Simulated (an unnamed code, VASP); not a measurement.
What r²SCAN cost for MoBiP3

The system is a crystal of composition MoBiP3. A relaxation of cell and atoms at the r²SCAN+rVV10 level (10 atoms, 4×4×4 k mesh) finished in 26 s in the unnamed code, on 4 threads of an Arm Neoverse V2.

Starting cell: 10 atoms, space group Pm-3m, edges of 6.635 Å, angles of 60°, 20.65 Å³ per atom. Relaxation of cell and atoms, run with the unnamed code. Settings: plane waves to 500 eV with PAW; a 4×4×4 k mesh; no spin polarisation. r²SCAN+rVV10 took 26 s on 4 threads of an Arm Neoverse V2. Result: relaxed volume 21.15 Å³/atom, no gap.

The cell is the same as at the start above. Single point, computed with VASP 6.6.1. Settings: plane waves to 500 eV with PAW (Bi_d, Mo_sv, P); a 4×4×4 k mesh; no spin polarisation. PBEsol result: no gap, pressure 0.1 GPa.

The r²SCAN+rVV10 run was launched with:
    dft run input.yaml --threads 4 --pin off --max-ram 4608MiB --backend cpu --events-out ev --progress --plain --runs-dir out

Each time is the wall time of a single run on a shared host, where other jobs can slow it. The unnamed code was a development build of December 2026, and later builds may differ in speed. Results belong to these settings; their convergence is not shown here.
